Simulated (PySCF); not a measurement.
# The cost of calculations on CH5GeSSe

CH5GeSSe (SMILES [GeH3][S]C[Se-]) has 9 atoms, and is taken here with a charge of −1 and with spin multiplicity 1. A run at the MP2/def2-SVPD level (166 basis functions) needed 1.8 min in PySCF, on 1 thread of an Intel Xeon at 2.7 GHz. Every run below took under five minutes.

Neighbour distances include: Ge–S 2.17 Å, C–Se 1.92 Å, C–S 1.85 Å, Ge–H 1.51 Å. Single points with forces, computed with PySCF 2.14.0. Hardware for each run: 1 thread of an Intel Xeon at 2.7 GHz.
- r²SCAN (pcseg-1, 111 functions): 2.4 min; energy −4917.29107 hartree, HOMO–LUMO gap 2.40 eV
- HF (def2-SVP, 121 functions): 27 s; energy −4912.82177 hartree, HOMO–LUMO gap 9.71 eV
- PBE0 (def2-SVP, 121 functions): 62 s; energy −4916.45735 hartree, HOMO–LUMO gap 3.94 eV
- MP2 (def2-SVPD, 166 functions; 24 frozen orbitals): 1.8 min; energy −4913.63434 hartree, correlation energy −0.78432 hartree

At the same numerical settings on the same kind of machine, PBE0/def2-SVP took about 2.3 times as long as HF/def2-SVP. No ratio to HF/def2-SVP is drawn for MP2/def2-SVPD, since the runs differ in settings. The highest filled level lies above zero in at least one run, where the extra charge is then held only by the finite basis.

The MP2/def2-SVPD run was launched with `OMP_NUM_THREADS=1 python input.py`.

Times are wall-clock times, each measured once on a shared host, where other jobs can slow it. Results belong to these settings; their convergence is not shown here.
